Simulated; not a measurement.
Timings for C2HNSe: BLYP, CCSD(T) and more

C2HNSe (SMILES N=C=C=[Se]) has 5 atoms, and is taken here as neutral and with spin multiplicity 1. A run at the CCSD(T)/def2-TZVPP level (155 basis functions) needed 30 s, on 2 threads of an AMD EPYC 9B14.

Neighbour distances: C–Se 1.71 Å, C–N 1.24 Å, C–C 1.28 Å, N–H 1.02 Å. Single points, computed with an electronic-structure code. Each one ran with 2 threads of an AMD EPYC 9B14.

Method     Basis                       Energy (hartree)  Correlation energy (hartree)  HOMO–LUMO gap (eV)  Dipole (D)  Wall time  Notes
BLYP-D4    def2-TZVPP (155 functions)  −2533.09161       –                             0.22                –           1.4 s
revPBE-D4  def2-TZVPP (155 functions)  −2532.85591       –                             0.22                –           1.4 s
B97M-V     def2-TZVPP (155 functions)  −2532.62338       –                             0.63                –           4.5 s
r²SCAN-D4  def2-TZVPP (155 functions)  −2532.98209       –                             0.37                1.46        2.9 s      also forces
HSE06-D4   def2-TZVPP (155 functions)  −2532.62201       –                             1.27                –           2.6 s
LC-ωPBE    def2-TZVPP (155 functions)  −2532.61510       –                             6.58                –           3.2 s
PBE0-D4    def2-TZVPP (155 functions)  −2532.62514       –                             2.03                –           2.1 s
PBE-QIDH   def2-TZVPP (155 functions)  −2532.27260       –                             –                   –           3.9 s      12 frozen orbitals
MP2        def2-QZVPP (290 functions)  −2531.69247       −1.09718                      –                   –           19 s       12 frozen orbitals
RPA@PBE    def2-TZVPP (155 functions)  −2531.65610       −1.16481                      –                   –           8.5 s      12 frozen orbitals
CCSD(T)    def2-TZVPP (155 functions)  −2531.35338       −0.81053                      –                   –           30 s       12 frozen orbitals

On like hardware and at like settings, PBE-QIDH/def2-TZVPP took about 2.8 times as long as BLYP-D4/def2-TZVPP, RPA@PBE/def2-TZVPP about 6.1 times and CCSD(T)/def2-TZVPP about 21 times. No ratio to BLYP-D4/def2-TZVPP is drawn for r²SCAN-D4/def2-TZVPP or MP2/def2-QZVPP, since the runs differ in settings.

The CCSD(T)/def2-TZVPP run was launched with:
    dft run in.yaml --threads 2 --pin off --events-out ev --progress --plain --max-ram 4352MiB

Times are wall-clock times, each measured once on a host shared with other jobs, which makes it rough. The times of the program are those of a development build of December 2026. Unless noted, its times include a search for a lower state from other starts. Results belong to these settings; their convergence is not shown here.
